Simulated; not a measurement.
# C4H6ClFO2Ti: results and run times by method

C4H6ClFO2Ti has 15 atoms, and is taken here with a charge of +1 and with spin multiplicity 2. A run at the CCSD(T)/def2-TZVPP level (407 basis functions) needed 4.8 min, on one NVIDIA H100 GPU and 4 threads of an AMD EPYC 7R13 (Zen 3). Every run below took under five minutes.

Neighbour distances include: Ti–Cl 2.21 Å, Ti–F 1.76 Å, Ti–O 1.97 to 2.04 Å, Ti–C 2.06 Å. Single points, run with an electronic-structure code. Settings: unrestricted. Hardware for each run: one NVIDIA H100 GPU and 4 threads of an AMD EPYC 7R13 (Zen 3).

| Method | Basis | Energy (hartree) | Correlation energy (hartree) | Wall time | Notes |
| --- | --- | --- | --- | --- | --- |
| PBE-D4 | def2-TZVPP (407 functions) | −1715.20906 | – | 13 s |  |
| r²SCAN-D4 | def2-TZVPP (407 functions) | −1715.79379 | – | 17 s |  |
| B3LYP-D4 | def2-TZVPP (407 functions) | −1716.08954 | – | 10 s |  |
| PBE0-D4 | def2-TZVPP (407 functions) | −1715.23512 | – | 14 s |  |
| ωB97M-V | def2-TZVPP (407 functions) | −1715.79373 | – | 21 s |  |
| B2PLYP | def2-TZVPP (407 functions) | −1715.43934 | – | 15 s | 17 frozen orbitals |
| MP2 | def2-QZVPP (742 functions) | −1714.16112 | −2.02784 | 42 s | 17 frozen orbitals |
| CCSD(T) | def2-TZVPP (407 functions) | −1714.15010 | −2.06302 | 4.8 min | 17 frozen orbitals |

No ratio to PBE-D4/def2-TZVPP is drawn for the higher levels, because of different settings or searches for a lower state. ⟨S²⟩ of the unrestricted determinant reaches 1.45, against 0.75 for a pure spin state. The T1 diagnostic reaches 0.045, so coupled cluster is less dependable here than usual.

The CCSD(T)/def2-TZVPP run was launched with `dft run in.yaml --threads 4 --pin off --events-out ev --progress --plain --max-ram 66560MiB --backend cuda --devices 0, --max-vram 37GiB`.

Each time is the wall time of a single run on a shared host, where other jobs can slow it. Other jobs may have used the GPU too. The program was a development build of December 2026, and later builds may differ in speed. Unless noted, its times include a search for a lower state from other starts. Results belong to these settings; their convergence is not shown here.
